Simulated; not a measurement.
# How long does r²SCAN take for Mg7Y?

The system is a crystal of composition Mg7Y. A relaxation of cell and atoms at the r²SCAN level (8 atoms, 6×6×8 k mesh) took 3.0 min, on 1 thread of an Arm Neoverse V2. Every run below took under five minutes.

Starting cell: 8 atoms, space group P-6m2, edges of 6.586, 6.586 and 5.154 Å, angles of 90°, 90° and 120°, 24.20 Å³ per atom. Relaxations of cell and atoms, run with an electronic-structure code. Settings: a 6×6×8 k mesh; no spin polarisation.

| Method | Basis | Relaxed volume (Å³/atom) | Gap (eV) | Wall time | Hardware |
| --- | --- | --- | --- | --- | --- |
| PBE | PAW, 420 eV | 24.51 | none | 53 s | 1 thread, Intel Xeon Platinum 8375C (Ice Lake) |
| r²SCAN | PAW, 500 eV | 24.31 | none | 3.0 min | 1 thread, Arm Neoverse V2 |

No cost ratio is given, since the runs differ in hardware and settings.

The r²SCAN run was launched with `dft run input.yaml --threads 1 --pin off --max-ram 3072MiB --backend cpu --events-out ev --progress --plain --runs-dir out`.

Times are wall-clock times, each measured once on a host shared with other jobs, which makes it rough. The times of the program are those of a development build of December 2026. The results hold for the settings shown, and need not be converged.
